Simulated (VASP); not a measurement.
# Mg11Zn5S16 at 2 levels of theory: results, times and hardware

The system is a periodic cell of composition Mg11Zn5S16. A run at the HSE06 level (64 atoms, 1×1×1 k mesh) took 5.5 min in VASP, on one NVIDIA H100 GPU and 1 MPI rank on an Intel Xeon Platinum 8481C (Sapphire Rapids).

Cell: 64 atoms, space group P1, edges of 11.118 Å, angles of 90°, 21.47 Å³ per atom. Single points with forces and stress, computed with VASP 6.6.1. Settings: plane waves to 520 eV with PAW (Mg, S, Zn); no spin polarisation.
- PBEsol (1×1×1 shifted mesh; symmetry off): 55 min with 1 MPI rank on a virtual AMD Turin; gap 3.57 eV, pressure 0.0 GPa, largest force 0.029 eV/Å
- HSE06 (1×1×1 mesh; PRECFOCK = Fast): 5.5 min on one NVIDIA H100 GPU and 1 MPI rank on an Intel Xeon Platinum 8481C (Sapphire Rapids); gap 4.10 eV, pressure 1.1 GPa, largest force 0.258 eV/Å

No cost ratio is given, since the runs differ in hardware and settings. The time of HSE06 includes a first step with PBE, which took 50 s. A busy host probably lengthened the run of PBEsol.

Each step of the HSE06 run was launched with `mpirun -np 1 vasp_gam > vasp.out`.

Times are wall-clock times, each measured once on a host shared with other jobs, which makes it rough. Other jobs may have used the GPU too. Gaps are read on the k mesh, which can miss the band edges. The results hold for the settings shown, and need not be converged.
